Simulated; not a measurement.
# C4H7BrClF at 3 levels of theory: results, times and hardware

C4H7BrClF (SMILES CC(Cl)C(C)(F)Br) has 14 atoms, and is taken here as neutral and with spin multiplicity 1. A run at the CCSD(T)/def2-SVP level (155 basis functions) took 45 s, on 4 threads of an Arm Neoverse V2.

Neighbour distances include: C–Br 2.02 Å, C–Cl 1.83 Å, C–F 1.37 Å, C–C 1.51 to 1.54 Å. Single points, run with an electronic-structure code. Each run used 4 threads of an Arm Neoverse V2.

| Method | Basis | Energy (hartree) | Correlation energy (hartree) | Wall time | Notes |
| --- | --- | --- | --- | --- | --- |
| MP2 | def2-TZVPP (343 functions) | −3288.42542 | −1.41110 | 9.6 s | 19 frozen orbitals |
| CCSD(T) | def2-SVP (155 functions) | −3287.45716 | −1.21321 | 45 s | 19 frozen orbitals |

No cost ratio is given, since the runs differ in settings.

Another geometry was used too. Neighbour distances include: C–Br 1.99 Å, C–Cl 1.80 Å, C–F 1.36 Å, C–C 1.51 to 1.53 Å. Single point, run with an electronic-structure code. Settings: def2-SVP (155 functions); no search from other starts. r²SCAN-D4 took 1.7 s on 4 threads of an Arm Neoverse V2. Result: energy −3290.02883 hartree.

The CCSD(T)/def2-SVP run was launched with `dft run input.yaml --threads 4 --pin off --max-ram 7830MiB --events-out events.jsonl --progress --plain --runs-dir runs`.

Each time is the wall time of a single run on a shared host, where other jobs can slow it. The times of the program are those of a development build of December 2026. Unless noted, its times include a search for a lower state from other starts. The results hold for the settings shown, and need not be converged.
